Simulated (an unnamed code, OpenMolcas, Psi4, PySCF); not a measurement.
# The cost of calculations on C2H7BO

C2H7BO (SMILES CBOC) has 11 atoms, and is taken here as neutral and with spin multiplicity 3, which need not be its ground state. A run at the CCSD(T)/cc-pVDZ level (91 basis functions) finished in 2.3 min in the unnamed code, on 1 thread of an Arm Neoverse V2.

Neighbour distances include: C–O 1.41 Å, B–O 1.35 Å, B–C 1.56 Å, C–H 1.09 to 1.10 Å. Single points, computed with the unnamed code. Settings: cc-pVDZ (91 functions); unrestricted. Hardware for each run: 1 thread of an Arm Neoverse V2.

| Method | Energy (hartree) | Correlation energy (hartree) | Wall time | Notes |
| --- | --- | --- | --- | --- |
| BLYP | −180.23117 | – | 13 s |  |
| revPBE | −180.26273 | – | 12 s |  |
| r²SCAN | −180.21173 | – | 25 s |  |
| HF | −179.16537 | – | 10 s |  |
| B3LYP | −180.31842 | – | 17 s |  |
| PBE0 | −180.09431 | – | 18 s |  |
| ωB97M-V | −180.20242 | – | 2.5 min |  |
| B2PLYP | −180.10451 | – | 21 s | 4 frozen orbitals |
| MP2 | −179.68210 | −0.51673 | 9.3 s | 4 frozen orbitals |
| RPA@PBE | −180.07113 | −0.95416 | 29 s | 4 frozen orbitals |
| CCSD(T) | −179.76031 | −0.59495 | 2.3 min | 4 frozen orbitals |

No ratio to BLYP is drawn for the higher levels, because of different settings or searches for a lower state. MP2 gives 87 % of the correlation energy of CCSD(T).

The geometry is the same as above. Single points, computed with Psi4 1.11. Settings: cc-pVDZ (91 functions); unrestricted.

| Method | Energy (hartree) | Correlation energy (hartree) | Dipole (D) | Notes |
| --- | --- | --- | --- | --- |
| HF | −179.15346 | – | 1.02 |  |
| ωB97X | −180.25082 | – | 1.08 | also forces |
| DSD-PBEP86 | −179.90756 | – | – | 4 frozen orbitals; density fitting for correlation |
| MP2 | −179.71547 | −0.56201 | – | 4 frozen orbitals |
| MP3 | −179.75284 | −0.59938 | – | 4 frozen orbitals |
| CCSD | −179.76571 | −0.61225 | – | 4 frozen orbitals |

MP2 gives 92 % of the correlation energy of CCSD. The T1 diagnostic reaches 0.045, so coupled cluster is less dependable here than usual.

The geometry is the same as above. Single points, computed with OpenMolcas 26.06. Settings: cc-pVDZ (91 functions); unrestricted. Each one ran with 1 thread of an Arm Neoverse V1.

| Method | Energy (hartree) | Dipole (D) |
| --- | --- | --- |
| PBE | −180.07732 | 1.25 |
| r²SCAN | −180.21173 | 1.28 |
| HF | −179.15346 | 1.02 |
| B3LYP | −180.31842 | 1.23 |

The geometry is the same as above. Single points, computed with PySCF 2.14.0. Settings: cc-pVDZ (91 functions); unrestricted.

| Method | Energy (hartree) | Dipole (D) | Notes |
| --- | --- | --- | --- |
| r²SCAN | −180.21173 | 1.28 |  |
| B3LYP | −180.31842 | 1.23 |  |
| B2PLYP | −180.10451 | – | 4 frozen orbitals |

The CCSD(T) run was launched with `dft run in.yaml --threads 1 --pin off --max-ram 3480MiB --events-out events.jsonl --progress --plain --runs-dir runs`.

Times are wall-clock times, each measured once on a host shared with other jobs, which makes it rough. The times of the unnamed code are those of a development build of December 2026. Unless noted, its times include a search for a lower state from other starts. The results hold for the settings shown, and need not be converged.
